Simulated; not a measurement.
# The cost of calculations on B3SiHBr

B3SiHBr (SMILES BrB1B2B[Si]12) has 6 atoms, and is taken here as neutral and with spin multiplicity 2. A run at the CCSD(T)/def2-SVP level (97 basis functions) took 33 s, on 2 threads of an Arm Neoverse V1. Every run below took under a minute.

Neighbour distances: B–Br 1.88 Å, B–Si 1.97 to 2.05 Å, B–B 1.57 to 1.61 Å, B–H 1.19 Å. Single points, run with an electronic-structure code. Settings: unrestricted. Each run used 2 threads of an Arm Neoverse V1.
- PBE0 (def2-TZVPD, 220 functions; also forces): 27 s; energy −2938.22892 hartree, dipole 1.06 D
- MP2 (def2-TZVPP, 197 functions; 17 frozen orbitals): 27 s; energy −2936.57492 hartree, correlation energy −0.65373 hartree
- CCSD(T) (def2-SVP, 97 functions; 17 frozen orbitals): 33 s; energy −2936.03076 hartree, correlation energy −0.60453 hartree

No ratio to PBE0/def2-TZVPD is drawn for MP2/def2-TZVPP or CCSD(T)/def2-SVP, since the runs differ in settings.

Another geometry was used too. Neighbour distances: B–Br 1.92 Å, B–Si 1.95 to 2.13 Å, B–B 1.54 to 1.55 Å, B–H 1.17 Å. Single point, run with an electronic-structure code. Settings: def2-SVP (97 functions); unrestricted; no search from other starts. r²SCAN-D4 took 5.4 s on 2 threads of an Arm Neoverse V1. Result: energy −2938.17604 hartree.

The CCSD(T)/def2-SVP run was launched with `dft run input.yaml --threads 2 --pin off --max-ram 4350MiB --events-out events.jsonl --progress --plain --runs-dir runs`.

Each time is the wall time of a single run on a shared host, where other jobs can slow it. The times of the program are those of a development build of December 2026. Unless noted, its times include a search for a lower state from other starts. The results hold for the settings shown, and need not be converged.
